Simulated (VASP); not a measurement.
# Timings for AgSn2SeI3: PBE and r²SCAN

The system is a crystal of composition AgSn2SeI3. A run at the r²SCAN level (7 atoms, 8×4×4 k mesh) finished in 16 min in VASP, with 1 MPI rank on an Intel Xeon.

Cell: 7 atoms, space group Amm2, edges of 4.024, 8.030 and 8.030 Å, angles of 80.6°, 90° and 90°, 36.56 Å³ per atom. Single points with forces and stress, run with VASP 6.6.1. Settings: an 8×4×4 k mesh; no spin polarisation.
- PBE (plane waves to 520 eV with PAW (Ag, I, Se, Sn_d)): 4.3 min with 1 MPI rank on an AMD EPYC (Zen 5); gap 0.87 eV, pressure 0.0 GPa, largest force 0.007 eV/Å
- r²SCAN (plane waves to 550 eV with PAW (Ag, I, Se, Sn_d); also fields on a grid): 16 min with 1 MPI rank on an Intel Xeon; gap 1.10 eV, pressure −0.7 GPa, largest force 0.090 eV/Å

No cost ratio is given, since the runs differ in hardware and settings. The time of r²SCAN includes a first step with PBE, which took 4.6 min.

Each step of the r²SCAN run was launched with `mpirun -np 1 vasp_std > vasp.out`.

Each time is the wall time of a single run on a shared host, where other jobs can slow it. Gaps are read on the k mesh, which can miss the band edges. The results hold for the settings shown, and need not be converged.
